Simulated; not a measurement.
# What HF and r²SCAN cost for CH3BSeZn

CH3BSeZn has 7 atoms, and is taken here as neutral and with spin multiplicity 1. A run at the r²SCAN-D4/def2-SVP level (106 basis functions) took 3.6 s, on 2 threads of an Intel Xeon at 2.5 GHz (Skylake/Cascade Lake). Every run below took under a minute.

Neighbour distances: B–Se 1.83 Å, B–C 1.41 Å, Se–H 1.48 Å, C–H 1.08 Å. No bond of normal length joins CH3BSe and Zn, which come within 2.60 Å. Single points, computed with an electronic-structure code. Each one ran with 2 threads of an Intel Xeon at 2.5 GHz (Skylake/Cascade Lake).

| Method | Basis | Energy (hartree) | HOMO–LUMO gap (eV) | Wall time | Notes |
| --- | --- | --- | --- | --- | --- |
| r²SCAN-D4 | def2-SVP (106 functions) | −4244.99355 | 2.82 | 3.6 s | no search from other starts |
| HF | STO-3G (49 functions) | −4194.19089 | – | 11 s |  |

No cost ratio is given, since the runs differ in settings.

The r²SCAN-D4/def2-SVP run was launched with `dft run input.yaml --threads 2 --pin off --max-ram 4350MiB --events-out events.jsonl --progress --plain --runs-dir runs`.

Each time is the wall time of a single run on a shared host, where other jobs can slow it. The times of the program are those of a development build of December 2026. Unless noted, its times include a search for a lower state from other starts. Results belong to these settings; their convergence is not shown here.
